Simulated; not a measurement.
# What r²SCAN and CCSD(T) cost for SnSiNHCl

SnSiNHCl (SMILES Cl[Si]1=[Sn][NH]1) has 5 atoms, and is taken here as neutral and with spin multiplicity 2. A run at the CCSD(T)/def2-SVP level (81 basis functions) took 23 s, on 1 thread of an Intel Xeon at 2.7 GHz.

Neighbour distances include: Sn–Si 2.64 Å, Sn–N 2.31 Å, Si–Cl 2.08 Å, Si–N 1.64 Å. Single points, run with an electronic-structure code. Settings: unrestricted; core potential. Each one ran with 1 thread of an Intel Xeon at 2.7 GHz.

| Method | Basis | Energy (hartree) | Correlation energy (hartree) | Wall time | Notes |
| --- | --- | --- | --- | --- | --- |
| MP2 | def2-TZVPP (179 functions) | −1017.69193 | −0.79315 | 34 s | 15 frozen orbitals |
| CCSD(T) | def2-SVP (81 functions) | −1017.07285 | −0.51427 | 23 s | 15 frozen orbitals |

No cost ratio is given, since the runs differ in settings.

Another geometry was used too. Neighbour distances include: Sn–Si 2.49 Å, Sn–N 2.27 Å, Si–Cl 2.03 Å, Si–N 1.67 Å. Single point, computed with an electronic-structure code. Settings: def2-SVP (81 functions); unrestricted; no search from other starts; core potential. r²SCAN-D4 took 4.5 s on 1 thread of an Intel Xeon at 2.7 GHz. Result: energy −1019.08824 hartree.

The CCSD(T)/def2-SVP run was launched with `dft run input.yaml --threads 1 --pin off --max-ram 2610MiB --events-out events.jsonl --progress --plain --runs-dir runs`.

Times are wall-clock times, each measured once on a shared host, where other jobs can slow it. The program was a development build of December 2026, and later builds may differ in speed. Unless noted, its times include a search for a lower state from other starts. The results hold for the settings shown, and need not be converged.
